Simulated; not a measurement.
# What PBEsol and r²SCAN cost for Pb7GeSe8

The system is a crystal of composition Pb7GeSe8. A run at the r²SCAN level (16 atoms, 6×6×6 k mesh) needed 28 s, on 4 threads of an Intel Xeon Platinum 8375C (Ice Lake). Every run below took under a minute.

Cell: 16 atoms, space group Fm-3m, edges of 8.545 Å, angles of 60°, 27.58 Å³ per atom. Single points with forces, stress and bands on a path, computed with an electronic-structure code. Settings: a 6×6×6 k mesh; no spin polarisation. Hardware for each run: 4 threads of an Intel Xeon Platinum 8375C (Ice Lake).
- PBEsol (plane waves to 420 eV with PAW): 15 s; gap 0.01 eV, pressure 0.0 GPa, largest force 0.000 eV/Å
- r²SCAN (plane waves to 500 eV with PAW): 28 s; gap 0.33 eV, pressure 2.1 GPa, largest force 0.023 eV/Å

No cost ratio is given, since the runs differ in settings.

The r²SCAN run was launched with `dft run input.yaml --threads 4 --pin off --max-ram 10240MiB --backend cpu --events-out ev --progress --plain --runs-dir out`.

Times are wall-clock times, each measured once on a host shared with other jobs, which makes it rough. The times of the program are those of a development build of December 2026. Gaps are read on the k mesh, which can miss the band edges. Results belong to these settings; their convergence is not shown here.
